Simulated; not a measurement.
# C6H11CuS: results and run times by method

C6H11CuS has 19 atoms, and is taken here as neutral and with spin multiplicity 3, which need not be its ground state. A run at the HSE06-D4/def2-TZVP level (334 basis functions) took 16 s, on 4 threads of an Intel Xeon Platinum 8581C (Emerald Rapids), building on an earlier run.

Neighbour distances include: Cu–S 2.25 Å, Cu–C 1.86 Å, C–S 1.86 to 1.87 Å, C–C 1.43 to 1.53 Å. Single points, run with an electronic-structure code. Settings: unrestricted; no search from other starts. Each run used 4 threads of an Intel Xeon Platinum 8581C (Emerald Rapids).
- PBE-D4 (def2-TZVP, 334 functions; started from an earlier run): 8.0 s; energy −2273.25993 hartree
- r²SCAN-D4 (def2-TZVP, 334 functions; started from an earlier run): 14 s; energy −2273.80445 hartree
- HF (STO-3G, 68 functions): 2.5 s; energy −2244.42185 hartree
- BHLYP-D4 (def2-TZVP, 334 functions; started from an earlier run): 15 s; energy −2273.76350 hartree
- HSE06-D4 (def2-TZVP, 334 functions; started from an earlier run): 16 s; energy −2273.28828 hartree
- PBE0-D4 (def2-TZVP, 334 functions; started from an earlier run): 15 s; energy −2273.31431 hartree

No ratio to PBE-D4/def2-TZVP is drawn for the higher levels, because of a start from an earlier run. ⟨S²⟩ of the unrestricted determinant reaches 3.95, against 2.00 for a pure spin state.

The HSE06-D4/def2-TZVP run was launched with `dft run in.yaml --threads 4 --pin off --events-out ev --progress --plain --max-ram 4787MiB`.

Times are wall-clock times, each measured once on a host shared with other jobs, which makes it rough. The program was a development build of December 2026, and later builds may differ in speed. The results hold for the settings shown, and need not be converged.
